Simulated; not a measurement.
# What PBE and r²SCAN cost for ZrH

The system is a crystal of composition ZrH. A run at the r²SCAN level (4 atoms, 12×12×8 k mesh) needed 15 s, on 1 thread of an Intel Xeon Platinum 8259CL (Cascade Lake).

Cell: 4 atoms, space group P4/nmm, edges of 3.258, 3.258 and 4.982 Å, angles of 90°, 13.22 Å³ per atom. Single points with forces and stress, computed with an electronic-structure code. Settings: a 12×12×8 k mesh; no spin polarisation. Each one ran with 1 thread of an Intel Xeon Platinum 8259CL (Cascade Lake).

| Method | Basis | Gap (eV) | Pressure (GPa) | Largest force (eV/Å) | Wall time | Notes |
| --- | --- | --- | --- | --- | --- | --- |
| PBE | PAW, 420 eV | none | 0.0 | 0.003 | 64 s | also bands on a path, DOS, Bader charges, populations and fields on a grid |
| r²SCAN | PAW, 500 eV | none | 0.0 | 0.021 | 15 s |  |

No cost ratio is given, since the runs differ in settings.

The r²SCAN run was launched with `dft run input.yaml --threads 1 --pin off --max-ram 2560MiB --backend cpu --events-out ev --progress --plain --runs-dir out`.

Each time is the wall time of a single run on a host shared with other jobs, which makes it rough. The times of the program are those of a development build of December 2026. The results hold for the settings shown, and need not be converged.
